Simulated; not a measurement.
# The cost of calculations on GePH2

GePH2 has 4 atoms, and is taken here with a charge of +1 and with spin multiplicity 1. A run at the CCSDT(Q)/cc-pVTZ level (105 basis functions) needed 17 s, on one NVIDIA H100 GPU and 2 threads of an AMD EPYC 7R13 (Zen 3). Every run below took under five minutes.

Neighbour distances: Ge–P 2.14 Å, Ge–H 1.56 Å, P–H 1.42 Å. Single points, computed with an electronic-structure code. Settings: cc-pVTZ (105 functions).

| Method | Energy (hartree) | Correlation energy (hartree) | Wall time | Hardware | Notes |
| --- | --- | --- | --- | --- | --- |
| BLYP | −2419.30149 | – | 13 s | 1 thread, AMD EPYC 7R13 (Zen 3) | unrestricted |
| PBE | −2418.76288 | – | 14 s | 1 thread, AMD EPYC 7R13 (Zen 3) | unrestricted |
| r²SCAN | −2419.19445 | – | 41 s | 1 thread, AMD EPYC 7R13 (Zen 3) | unrestricted |
| HF | −2416.99015 | – | 14 s | 1 thread, AMD EPYC 7R13 (Zen 3) | unrestricted |
| B3LYP | −2419.29987 | – | 24 s | 1 thread, AMD EPYC 7R13 (Zen 3) | unrestricted |
| PBE0 | −2418.83726 | – | 22 s | 1 thread, AMD EPYC 7R13 (Zen 3) | unrestricted |
| ωB97M-V | −2419.08443 | – | 1.7 min | 1 thread, AMD EPYC 7R13 (Zen 3) | unrestricted |
| B2PLYP | −2418.68689 | – | 50 s | 1 thread, AMD EPYC 7R13 (Zen 3) | 19 frozen orbitals; unrestricted |
| RPA@PBE | −2417.36940 | −0.44752 | 19 s | 1 thread, AMD EPYC 7R13 (Zen 3) | 19 frozen orbitals; unrestricted |
| CCSD(T) | −2417.24240 | −0.29314 | 29 s | 1 thread, AMD EPYC 7R13 (Zen 3) | 19 frozen orbitals |
| CCSDT(Q) | −2417.24572 | −0.29646 | 17 s | 1 × NVIDIA H100 + 2 threads, AMD EPYC 7R13 (Zen 3) | 19 frozen orbitals |

No ratio to PBE is drawn for the higher levels, because of different hardware or settings or searches for a lower state. ⟨S²⟩ of the unrestricted determinant reaches 1.04, against 0.00 for a pure spin state. CCSDT(Q) lies 3.32 millihartree below CCSD(T).

The CCSDT(Q) run was launched with `dft run in.yaml --threads 2 --pin off --events-out ev --progress --plain --max-ram 16896MiB --backend cuda --devices 0, --max-vram 18GiB`.

Each time is the wall time of a single run on a shared host, where other jobs can slow it. Other jobs may have used the GPU too. The program was a development build of December 2026, and later builds may differ in speed. Unless noted, its times include a search for a lower state from other starts. The results hold for the settings shown, and need not be converged.
